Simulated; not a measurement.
What BLYP and CCSD(T) cost for C5H8O2

C5H8O2 (SMILES CCC(=O)CC=O) has 15 atoms, and is taken here as neutral and with spin multiplicity 1. A run at the CCSD(T)/def2-SVP level (138 basis functions) took 27 s, on 4 threads of an Arm Neoverse V2. Every run below took under a minute.

Neighbour distances: C–O 1.20 Å, C–C 1.50 to 1.52 Å, C–H 1.09 to 1.11 Å. Single points, run with an electronic-structure code. Each run used 4 threads of an Arm Neoverse V2.

Method      Basis                       Energy (hartree)  Correlation energy (hartree)  HOMO–LUMO gap (eV)  Dipole (D)  Wall time  Notes
BLYP-D4     def2-TZVPP (329 functions)  −345.83123        –                             3.52                –           3.2 s
revPBE-D4   def2-TZVPP (329 functions)  −345.85651        –                             3.51                –           3.1 s
B97M-V      def2-TZVPP (329 functions)  −345.88440        –                             4.26                –           15 s
r²SCAN-D4   def2-TZVPP (329 functions)  −345.73251        –                             3.99                2.57        8.0 s      also forces
HSE06-D4    def2-TZVPP (329 functions)  −345.51291        –                             5.38                –           5.5 s
PBE0-D4     def2-TZVPP (329 functions)  −345.53188        –                             6.17                –           4.9 s
r²SCANh-D4  def2-TZVPP (329 functions)  −345.71356        –                             4.99                –           8.0 s
PBE-QIDH    def2-TZVPP (329 functions)  −345.46998        –                             –                   –           12 s       7 frozen orbitals
MP2         def2-TZVPP (329 functions)  −345.13784        −1.28272                      –                   –           7.5 s      7 frozen orbitals
RPA@PBE     def2-TZVPP (329 functions)  −345.82841        −2.05270                      –                   –           11 s       7 frozen orbitals
CCSD(T)     def2-SVP (138 functions)    −344.58851        −1.13163                      –                   –           27 s       7 frozen orbitals

At the same numerical settings on the same kind of machine, PBE-QIDH/def2-TZVPP took about 3.6 times as long as BLYP-D4/def2-TZVPP, MP2/def2-TZVPP about 2.3 times and RPA@PBE/def2-TZVPP about 3.4 times. No ratio to BLYP-D4/def2-TZVPP is drawn for r²SCAN-D4/def2-TZVPP or CCSD(T)/def2-SVP, since the runs differ in settings.

The CCSD(T)/def2-SVP run was launched with:
    dft run in.yaml --threads 4 --pin off --events-out ev --progress --plain --max-ram 11315MiB

Times are wall-clock times, each measured once on a host shared with other jobs, which makes it rough. The times of the program are those of a development build of December 2026. Unless noted, its times include a search for a lower state from other starts. The results hold for the settings shown, and need not be converged.
